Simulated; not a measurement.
Be2Ru at 2 levels of theory: results, times and hardware

The system is a crystal of composition Be2Ru. A relaxation of cell and atoms at the r²SCAN level (12 atoms, 12×12×6 k mesh) needed 60 s, on 4 threads of an Arm Neoverse V1. Every run below took under five minutes.

Starting cell: 12 atoms, space group P6_3/mmc, edges of 4.330, 4.330 and 7.027 Å, angles of 90°, 90° and 120°, 9.51 Å³ per atom. Relaxations of cell and atoms, computed with an electronic-structure code. Settings: a 12×12×6 k mesh; no spin polarisation.

Method  Basis        Relaxed volume (Å³/atom)  Gap (eV)  Wall time  Hardware
PBE     PAW, 420 eV  9.58                      none      56 s       1 thread, Intel Xeon 6975P-C (Granite Rapids)
r²SCAN  PAW, 500 eV  9.46                      none      60 s       4 threads, Arm Neoverse V1

No ratio is drawn from the two times, since the runs differ in hardware and settings.

The r²SCAN run was launched with:
    dft run input.yaml --threads 4 --pin off --max-ram 8192MiB --backend cpu --events-out ev --progress --plain --runs-dir out

Times are wall-clock times, each measured once on a host shared with other jobs, which makes it rough. The program was a development build of December 2026, and later builds may differ in speed. The results hold for the settings shown, and need not be converged.
